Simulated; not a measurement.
# What PBE and CCSD(T) cost for C3H6GaN

C3H6GaN has 11 atoms, and is taken here as neutral and with spin multiplicity 1. A run at the CCSD(T)/def2-TZVPP level (256 basis functions) took 6.3 min, on 4 threads of an Arm Neoverse N1. Every run below took under ten minutes.

Neighbour distances include: Ga–N 1.93 Å, Ga–C 2.02 to 2.27 Å, C–N 1.28 Å, C–C 1.52 Å. Single points, run with an electronic-structure code. Each run used 4 threads of an Arm Neoverse N1.

| Method | Basis | Energy (hartree) | Correlation energy (hartree) | HOMO–LUMO gap (eV) | Dipole (D) | Wall time | Notes |
| --- | --- | --- | --- | --- | --- | --- | --- |
| PBE-D4 | def2-TZVPP (256 functions) | −2097.03826 | – | 2.68 | 2.57 | 5.0 s | also forces |
| r²SCAN-D4 | def2-TZVPP (256 functions) | −2097.43308 | – | 3.17 | 2.65 | 9.5 s | also forces |
| PBE0-D4 | def2-TZVPP (256 functions) | −2097.09100 | – | 4.83 | – | 6.0 s |  |
| ωB97M-V | def2-TZVPP (256 functions) | −2097.36355 | – | 8.81 | 2.70 | 23 s | also forces |
| ωB97X-V | def2-TZVPP (256 functions) | −2097.31671 | – | 9.12 | – | 16 s |  |
| B2PLYP | def2-TZVPP (256 functions) | −2097.02867 | – | – | – | 12 s | 13 frozen orbitals |
| MP2 | def2-QZVPP (497 functions) | −2096.06459 | −1.21661 | – | – | 50 s | 13 frozen orbitals |
| CCSD(T) | def2-TZVPP (256 functions) | −2095.79255 | −0.99227 | – | – | 6.3 min | 13 frozen orbitals |

On like hardware and at like settings, r²SCAN-D4/def2-TZVPP took about 1.9 times as long as PBE-D4/def2-TZVPP, and ωB97M-V/def2-TZVPP about 4.6 times. No ratio to PBE-D4/def2-TZVPP is drawn for the other higher levels, since the runs differ in settings.

The CCSD(T)/def2-TZVPP run was launched with `dft run in.yaml --threads 4 --pin off --events-out ev --progress --plain --max-ram 10444MiB`.

Each time is the wall time of a single run on a host shared with other jobs, which makes it rough. The program was a development build of December 2026, and later builds may differ in speed. Unless noted, its times include a search for a lower state from other starts. Results belong to these settings; their convergence is not shown here.
